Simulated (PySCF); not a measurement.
# What PBE and PBE0 cost for C2H8ClFSi3

C2H8ClFSi3 (SMILES C[Si]1(C)[SiH](F)[SiH]1Cl) has 15 atoms, and is taken here as neutral and with spin multiplicity 1. An NMR calculation at the PBE0/pcSseg-1 level (187 basis functions) needed 21 s in PySCF, on 1 thread of an Intel Xeon Platinum 8581C (Emerald Rapids). Every run below took under a minute.

Neighbour distances include: Si–Cl 2.10 Å, Si–Si 2.34 to 2.45 Å, Si–F 1.64 Å, Si–C 1.92 Å. NMR calculation, run with PySCF 2.14.0 (with in-house routines). Settings: pcSseg-1 (187 functions); density fitting. PBE0 took 21 s on 1 thread of an Intel Xeon Platinum 8581C (Emerald Rapids). Result: mean C shielding 187.9 ppm, mean H shielding 29.47 ppm, HOMO–LUMO gap 4.81 eV.

Another geometry was used too. Neighbour distances include: Si–Cl 2.04 Å, Si–Si 2.37 to 2.43 Å, Si–F 1.61 Å, Si–C 1.93 to 1.94 Å. Single point, computed with PySCF 2.14.0 (with in-house routines). Settings: 6-311G** (206 functions); density fitting; continuum solvent, dichloromethane. PBE took 10 s on 1 thread of an Intel Xeon Platinum 8581C (Emerald Rapids). Result: energy −1508.86805 hartree, HOMO–LUMO gap 3.35 eV, dipole 3.59 D.

Times are wall-clock times, each measured once on a shared host, where other jobs can slow it. Results belong to these settings; their convergence is not shown here.
